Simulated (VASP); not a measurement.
IrH2Te2: results and run times by method

The system is a crystal of composition IrH2Te2. A run at the r²SCAN level (10 atoms, 5×5×5 k mesh) took 16 min in VASP, with 1 MPI rank on an Intel Xeon.

Cell: 10 atoms, space group Cm, edges of 4.065, 6.765 and 7.244 Å, angles of 62.6°, 74.4° and 91.5°, 16.78 Å³ per atom. Single points with forces and stress, computed with VASP 6.6.1. Settings: a 5×5×5 k mesh; no spin polarisation.

Method  Basis                    Gap (eV)  Pressure (GPa)  Largest force (eV/Å)  Wall time  Hardware                      Notes
LDA     PAW (H, Ir, Te), 500 eV  none      27.9            28.675                2.9 min    1 MPI rank, AMD EPYC (Zen 5)
r²SCAN  PAW (H, Ir, Te), 550 eV  none      32.2            28.941                16 min     1 MPI rank, Intel Xeon        symmetry off

No ratio is drawn from the two times, since the runs differ in hardware and settings. The forces show that the atoms are well away from equilibrium. The time of r²SCAN includes a first step with PBE, which took 5.4 min.

Each step of the r²SCAN run was launched with:
    mpirun -np 1 vasp_std > vasp.out

Each time is the wall time of a single run on a shared host, where other jobs can slow it. Results belong to these settings; their convergence is not shown here.
